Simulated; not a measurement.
# What SVWN5 and r²SCAN cost for SiPH5O

SiPH5O (SMILES [SiH3]OP) has 8 atoms, and is taken here as neutral and with spin multiplicity 3, which need not be its ground state. A run at the r²SCAN-D4/def2-SVP level (75 basis functions) took 4.2 s, on 1 thread of an Arm Neoverse V1. Every run below took under ten seconds.

Neighbour distances: P–O 1.63 Å, Si–O 1.64 Å, P–H 1.41 Å, Si–H 1.45 to 1.46 Å. Single point, run with an electronic-structure code. Settings: def2-SVP (75 functions); unrestricted; no search from other starts. r²SCAN-D4 took 4.2 s on 1 thread of an Arm Neoverse V1. Result: energy −708.56271 hartree.

Another geometry was used too. Neighbour distances: P–O 1.64 Å, Si–O 1.65 Å, P–H 1.42 to 1.43 Å, Si–H 1.48 to 1.49 Å. Single point with forces, run with an electronic-structure code. Settings: 6-31++G** (92 functions); restricted open-shell. SVWN5 took 2.5 s on 2 threads of an AMD EPYC 7B13 (Zen 3). Result: energy −705.91249 hartree, dipole 0.77 D.

The r²SCAN-D4/def2-SVP run was launched with `dft run input.yaml --threads 1 --pin off --max-ram 2610MiB --events-out events.jsonl --progress --plain --runs-dir runs`.

Times are wall-clock times, each measured once on a host shared with other jobs, which makes it rough. The times of the program are those of a development build of December 2026. Unless noted, its times include a search for a lower state from other starts. The results hold for the settings shown, and need not be converged.
